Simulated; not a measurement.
# The cost of calculations on CH2Si2Sn

CH2Si2Sn has 6 atoms, and is taken here as neutral and with spin multiplicity 1. A run at the r²SCAN-D4/def2-SVP level (86 basis functions) finished in 2.7 s, on 1 thread of an Arm Neoverse V2.

Neighbour distances: Sn–Si 2.90 Å, Sn–C 2.60 Å, Si–C 1.75 to 1.76 Å, Sn–H 1.93 Å. Single points, computed with an electronic-structure code. Each run used 1 thread of an Arm Neoverse V2.
- r²SCAN-D4 (def2-SVP, 86 functions; no search from other starts; core potential): 2.7 s; energy −832.24229 hartree
- HF (STO-3G, 52 functions): 0.64 s; energy −6572.80866 hartree

No ratio is drawn from the two times, since the runs differ in settings.

The r²SCAN-D4/def2-SVP run was launched with `dft run input.yaml --threads 1 --pin off --max-ram 2610MiB --events-out events.jsonl --progress --plain --runs-dir runs`.

Each time is the wall time of a single run on a shared host, where other jobs can slow it. The times of the program are those of a development build of December 2026. Unless noted, its times include a search for a lower state from other starts. Results belong to these settings; their convergence is not shown here.
